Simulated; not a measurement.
# AlPH at 14 levels of theory: results, times and hardware

AlPH has 3 atoms, and is taken here with a charge of +1 and with spin multiplicity 5, which need not be its ground state. A run at the CCSDT(Q)/cc-pVTZ level (82 basis functions) needed 6.5 s, on one NVIDIA H100 GPU and 2 threads of an AMD EPYC 7R13 (Zen 3). Every run below took under five minutes.

Neighbour distances: Al–P 2.39 Å, P–H 1.43 Å. Single points, computed with an electronic-structure code.

| Method | Basis | Energy (hartree) | Correlation energy (hartree) | Wall time | Hardware | Notes |
| --- | --- | --- | --- | --- | --- | --- |
| LDA | cc-pVTZ (82 functions) | −581.57387 | – | 1.7 s | 1 thread, AMD EPYC 7R13 (Zen 3) | unrestricted |
| PBE | cc-pVTZ (82 functions) | −583.61781 | – | 2.8 s | 1 thread, AMD EPYC 7R13 (Zen 3) | unrestricted |
| r²SCAN | cc-pVTZ (82 functions) | −583.86785 | – | 7.5 s | 1 thread, AMD EPYC 7R13 (Zen 3) | unrestricted |
| HF | cc-pVTZ (82 functions) | −582.86809 | – | 2.3 s | 1 thread, AMD EPYC 7R13 (Zen 3) | unrestricted |
| B3LYP | cc-pVTZ (82 functions) | −583.94744 | – | 2.3 s | 1 thread, AMD EPYC 7R13 (Zen 3) | unrestricted |
| PBE0 | cc-pVTZ (82 functions) | −583.67368 | – | 2.1 s | 1 thread, AMD EPYC 7R13 (Zen 3) | unrestricted |
| ωB97M-V | cc-pVTZ (82 functions) | −583.86312 | – | 14 s | 1 thread, AMD EPYC 7R13 (Zen 3) | unrestricted |
| B2PLYP | cc-pVTZ (82 functions) | −583.67173 | – | 5.5 s | 1 thread, AMD EPYC 7R13 (Zen 3) | 10 frozen orbitals; unrestricted |
| RPA@PBE | cc-pVTZ (82 functions) | −583.13331 | −0.28948 | 5.5 s | 1 thread, AMD EPYC 7R13 (Zen 3) | 10 frozen orbitals; unrestricted |
| SC-NEVPT2(4,8) | cc-pVDZ (41 functions) | −584.06424 | – | 3.8 s | 1 thread, Arm Neoverse V1 | frozen core; restricted open-shell; scalar-relativistic; also forces |
| CCSD(T) | cc-pVTZ (82 functions) | −583.02001 | −0.15190 | 13 s | 1 thread, AMD EPYC 7R13 (Zen 3) | 10 frozen orbitals; unrestricted |
| CCSD(T) | def2-QZVPP (170 functions) | −583.03706 | −0.16111 | 63 s | 4 threads, Arm Neoverse V1 | 10 frozen orbitals; unrestricted |
| CCSDT(Q) | cc-pVTZ (82 functions) | −583.02155 | −0.15344 | 6.5 s | 1 × NVIDIA H100 + 2 threads, AMD EPYC 7R13 (Zen 3) | 10 frozen orbitals; unrestricted |
| CCSDTQ | cc-pVDZ (41 functions) | −582.96984 | −0.12301 | 33 s | 1 × NVIDIA H100 + 2 threads, AMD EPYC 7R13 (Zen 3) | 10 frozen orbitals; unrestricted |
| full CI | 6-31G (28 functions) | −582.82932 | – | 18 s | 1 thread, Arm Neoverse V1 | 10 frozen orbitals; restricted open-shell |

No ratio to PBE/cc-pVTZ is drawn for the higher levels, because of different hardware or settings or searches for a lower state. CCSDT(Q)/cc-pVTZ lies 1.54 millihartree below CCSD(T)/cc-pVTZ.

The CCSDT(Q)/cc-pVTZ run was launched with `dft run in.yaml --threads 2 --pin off --events-out ev --progress --plain --max-ram 16896MiB --backend cuda --devices 0, --max-vram 18GiB`.

Times are wall-clock times, each measured once on a shared host, where other jobs can slow it. Other jobs may have used the GPU too. The times of the program are those of a development build of December 2026. Unless noted, its times include a search for a lower state from other starts. Results belong to these settings; their convergence is not shown here.
